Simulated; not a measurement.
# NaBGeH4 at 6 levels of theory: results, times and hardware

NaBGeH4 has 7 atoms, and is taken here as neutral and with spin multiplicity 1. A run at the CCSD(T)/def2-TZVPP level (167 basis functions) needed 42 s, on 2 threads of an Intel Xeon Platinum 8488C (Sapphire Rapids). Every run below took under a minute.

Neighbour distances include: Na–Ge 2.98 Å, B–Ge 1.92 Å, Na–B 2.57 Å, Ge–H 1.54 Å. Single points, computed with an electronic-structure code. Settings: def2-TZVPP (167 functions). Hardware for each run: 2 threads of an Intel Xeon Platinum 8488C (Sapphire Rapids).

| Method | Energy (hartree) | Correlation energy (hartree) | HOMO–LUMO gap (eV) | Wall time | Notes |
| --- | --- | --- | --- | --- | --- |
| PBE-D4 | −2266.06147 | – | – | 1.9 s |  |
| r²SCAN-D4 | −2266.47981 | – | – | 3.5 s |  |
| B3LYP-D4 | −2266.61639 | – | – | 2.5 s |  |
| PBE0-D4 | −2266.13766 | – | 3.49 | 2.6 s |  |
| ωB97M-V | −2266.37598 | – | – | 11 s |  |
| CCSD(T) | −2264.81462 | −0.60921 | – | 42 s | 11 frozen orbitals |

At the same numerical settings on the same kind of machine, r²SCAN-D4 took about 1.8 times as long as PBE-D4, ωB97M-V about 5.5 times and CCSD(T) about 22 times.

The CCSD(T) run was launched with `dft run in.yaml --threads 2 --pin off --events-out ev --progress --plain --max-ram 4352MiB`.

Times are wall-clock times, each measured once on a host shared with other jobs, which makes it rough. The program was a development build of December 2026, and later builds may differ in speed. Unless noted, its times include a search for a lower state from other starts. The results hold for the settings shown, and need not be converged.
